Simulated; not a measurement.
# What PBE and CCSD(T) cost for CH3OS

CH3OS has 6 atoms, and is taken here as neutral and with spin multiplicity 2. A run at the CCSD(T)/def2-TZVPP level (146 basis functions) needed 53 s, on 2 threads of an Arm Neoverse V2.

Neighbour distances: C–O 1.17 Å, S–H 1.34 Å, C–H 1.12 Å. No bond of normal length joins H2S and CHO, which come within 3.19 Å. Single points, computed with an electronic-structure code. Settings: unrestricted. Hardware for each run: 2 threads of an Arm Neoverse V2.

| Method | Basis | Energy (hartree) | Correlation energy (hartree) | Wall time | Notes |
| --- | --- | --- | --- | --- | --- |
| LDA | def2-TZVPP (146 functions) | −511.01011 | – | 0.80 s |  |
| PBE-D4 | def2-TZVPP (146 functions) | −513.00885 | – | 1.7 s |  |
| B97M-V | def2-TZVPP (146 functions) | −513.18096 | – | 7.5 s |  |
| r²SCAN-D4 | def2-TZVPP (146 functions) | −513.21961 | – | 3.4 s |  |
| HF | STO-3G (22 functions) | −506.04338 | – | 0.15 s |  |
| B3LYP-D4 | def2-TZVPP (146 functions) | −513.33668 | – | 2.4 s |  |
| PBE0-D4 | def2-TZVPP (146 functions) | −513.03903 | – | 2.3 s |  |
| ωB97M-V | def2-TZVPP (146 functions) | −513.24077 | – | 7.5 s |  |
| PBE-QIDH | def2-TZVPP (146 functions) | −512.93139 | – | 2.9 s | 7 frozen orbitals |
| MP2 | def2-QZVPP (274 functions) | −512.62558 | −0.60266 | 10 s | 7 frozen orbitals |
| RPA@PBE | def2-TZVPP (146 functions) | −512.89512 | −0.92655 | 2.6 s | 7 frozen orbitals |
| CCSD(T) | def2-TZVPP (146 functions) | −512.62116 | −0.61490 | 53 s | 7 frozen orbitals |

No ratio to PBE-D4/def2-TZVPP is drawn for the higher levels, because of different settings or searches for a lower state.

The CCSD(T)/def2-TZVPP run was launched with `dft run in.yaml --threads 2 --pin off --events-out ev --progress --plain --max-ram 4352MiB`.

Times are wall-clock times, each measured once on a host shared with other jobs, which makes it rough. The program was a development build of December 2026, and later builds may differ in speed. Unless noted, its times include a search for a lower state from other starts. Results belong to these settings; their convergence is not shown here.
